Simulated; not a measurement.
# The cost of calculations on CrN

The system is a crystal of composition CrN. A run at the r²SCAN level (4 atoms, 9×9×7 k mesh) took 27 s, on 2 threads of an Intel Xeon at 2.5 GHz (Skylake/Cascade Lake).

Cell: 4 atoms, space group P4/nmm, edges of 2.932, 2.932 and 4.135 Å, angles of 90°, 8.89 Å³ per atom. Single points with forces and stress, run with an electronic-structure code. Settings: a 9×9×7 k mesh; spin-polarised.
- PBE (plane waves to 420 eV with PAW): 4.7 s on 2 threads of an Arm Neoverse V1; no gap, pressure −2.1 GPa, largest force 0.378 eV/Å, net moment 4.68 μB
- PBEsol (plane waves to 420 eV with PAW): 11 s on 2 threads of an Arm Neoverse V1; no gap, pressure −14.3 GPa, largest force 0.314 eV/Å, net moment 0.00 μB
- r²SCAN (plane waves to 500 eV with PAW; also fields on a grid): 27 s on 2 threads of an Intel Xeon at 2.5 GHz (Skylake/Cascade Lake); no gap, pressure 6.0 GPa, largest force 1.651 eV/Å, net moment 5.67 μB

No ratio to PBE is drawn for r²SCAN, since the runs differ in hardware and settings.

The r²SCAN run was launched with `dft run input.yaml --threads 2 --pin off --max-ram 5632MiB --backend cpu --events-out ev --progress --plain --runs-dir out`.

Each time is the wall time of a single run on a shared host, where other jobs can slow it. The times of the program are those of a development build of December 2026. With spin, its times can include a search for a lower state. Some runs may not have reached the lowest state. The results hold for the settings shown, and need not be converged.
